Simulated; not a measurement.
# Ga5As4 at 2 levels of theory: results, times and hardware

Ga5As4 has 9 atoms, and is taken here with a charge of +1 and with spin multiplicity 3, which need not be its ground state. A run at the r²SCAN-D4/def2-SVP level (288 basis functions) needed 51 s, on 6 threads of an Intel Xeon 6975P-C (Granite Rapids), building on an earlier run. Every run below took under a minute.

Neighbour distances: As–As 2.52 to 2.54 Å, Ga–As 2.63 to 2.92 Å. Single points, run with an electronic-structure code. Settings: def2-SVP (288 functions); unrestricted; no search from other starts. Hardware for each run: 6 threads of an Intel Xeon 6975P-C (Granite Rapids).

| Method | Energy (hartree) | Wall time | Notes |
| --- | --- | --- | --- |
| PBE-D4 | −18562.68247 | 19 s |  |
| r²SCAN-D4 | −18565.35260 | 51 s | started from an earlier run |

No cost ratio is given, since the runs differ in settings.

The r²SCAN-D4 run was launched with `dft run in.yaml --threads 6 --pin off --events-out ev --progress --plain --max-ram 7833MiB`.

Each time is the wall time of a single run on a shared host, where other jobs can slow it. The times of the program are those of a development build of December 2026. Results belong to these settings; their convergence is not shown here.
